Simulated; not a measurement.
# Si6Te6 at 2 levels of theory: results, times and hardware

Si6Te6 has 12 atoms, and is taken here with a charge of −1 and with spin multiplicity 2. A run at the PBE0-D4/def2-SVP level (264 basis functions) took 83 s, on 4 threads of an Arm Neoverse V2. Every run below took under five minutes.

Neighbour distances: Si–Te 2.47 to 2.90 Å, Si–Si 2.33 to 2.40 Å. Single points, computed with an electronic-structure code. Settings: def2-SVP (264 functions); unrestricted; no search from other starts; core potential. Each run used 4 threads of an Arm Neoverse V2.
- PBE-D4 (started from an earlier run): 30 s; energy −3344.04504 hartree
- PBE0-D4: 83 s; energy −3344.27867 hartree

No cost ratio is given, since the runs differ in settings.

The PBE0-D4 run was launched with `dft run in.yaml --threads 4 --pin off --events-out ev --progress --plain --max-ram 6963MiB`.

Times are wall-clock times, each measured once on a shared host, where other jobs can slow it. The times of the program are those of a development build of December 2026. The results hold for the settings shown, and need not be converged.
